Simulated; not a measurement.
# MgYCrS4 at 2 levels of theory: results, times and hardware

The system is a crystal of composition MgYCrS4. A run at the r²SCAN level (14 atoms, 5×5×5 k mesh) needed 4.8 min, on 1 thread of an Intel Xeon Platinum 8259CL (Cascade Lake).

Cell: 14 atoms, space group Imma, edges of 7.567 Å, angles of 120.6°, 119.3° and 90.2°, 21.91 Å³ per atom. Single points with forces, stress, populations and field gradients, run with an electronic-structure code. Settings: a 5×5×5 k mesh; spin-polarised. Each one ran with 1 thread of an Intel Xeon Platinum 8259CL (Cascade Lake).

| Method | Basis | Gap (eV) | Pressure (GPa) | Largest force (eV/Å) | Net moment (μB) | Wall time | Notes |
| --- | --- | --- | --- | --- | --- | --- | --- |
| PBE | PAW, 420 eV | 0.82 | −0.3 | 0.091 | 6.00 | 2.1 min |  |
| r²SCAN | PAW, 500 eV | 1.44 | −0.7 | 0.120 | 6.00 | 4.8 min | also fields on a grid |

No ratio is drawn from the two times, since the runs differ in settings.

The r²SCAN run was launched with `dft run input.yaml --threads 1 --pin off --max-ram 3072MiB --backend cpu --events-out ev --progress --plain --runs-dir out`.

Times are wall-clock times, each measured once on a host shared with other jobs, which makes it rough. The times of the program are those of a development build of December 2026. With spin, its times can include a search for a lower state. Gaps are read on the k mesh, which can miss the band edges. Results belong to these settings; their convergence is not shown here.
